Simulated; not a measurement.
How long does r²SCAN take for BiP?

The system is a crystal of composition BiP. A run at the r²SCAN level (4 atoms, 10×10×6 k mesh) took 13 s, on 2 threads of an Arm Neoverse V1.

Cell: 4 atoms, space group P6_3/mmc, edges of 4.050, 4.050 and 7.216 Å, angles of 90°, 90° and 120°, 25.63 Å³ per atom. Single points with forces, stress and populations, computed with an electronic-structure code. Settings: a 10×10×6 k mesh; no spin polarisation. Each run used 2 threads of an Arm Neoverse V1.

Method  Basis        Gap (eV)  Pressure (GPa)  Wall time  Notes
LDA     PAW, 420 eV  none      −4.2            4.5 s
PBEsol  PAW, 420 eV  none      −2.9            4.5 s
r²SCAN  PAW, 500 eV  none      −1.0            13 s       also fields on a grid

No ratio to LDA is drawn for r²SCAN, since the runs differ in settings.

The r²SCAN run was launched with:
    dft run input.yaml --threads 2 --pin off --max-ram 2662MiB --backend cpu --events-out ev --progress --plain --runs-dir out

Times are wall-clock times, each measured once on a host shared with other jobs, which makes it rough. The times of the program are those of a development build of December 2026. The results hold for the settings shown, and need not be converged.
